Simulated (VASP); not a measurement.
# PtBi: results and run times by method

The system is a crystal of composition PtBi. A run at the r²SCAN level (2 atoms, 10×10×10 k mesh) needed 70 s in VASP, with 1 MPI rank on an Intel Xeon Platinum 8481C (Sapphire Rapids). Every run below took under five minutes.

Cell: 2 atoms, space group Fm-3m, edges of 4.067 Å, angles of 60°, 23.79 Å³ per atom. Single points, run with VASP 6.6.1. Settings: no spin polarisation.
- PBE (plane waves to 500 eV with PAW (Bi_d, Pt); 6×6×6 mesh): 11 s with 1 MPI rank on an Intel Xeon (Emerald Rapids); no gap, pressure 0.1 GPa
- r²SCAN (plane waves to 550 eV with PAW (Bi_d, Pt); 10×10×10 mesh): 70 s with 1 MPI rank on an Intel Xeon Platinum 8481C (Sapphire Rapids); no gap, pressure −3.1 GPa

No ratio is drawn from the two times, since the runs differ in hardware and settings. The time of r²SCAN includes a first step with PBE, which took 13 s.

Each step of the r²SCAN run was launched with `mpirun -np 1 vasp_std > vasp.out`.

Each time is the wall time of a single run on a shared host, where other jobs can slow it. Results belong to these settings; their convergence is not shown here.
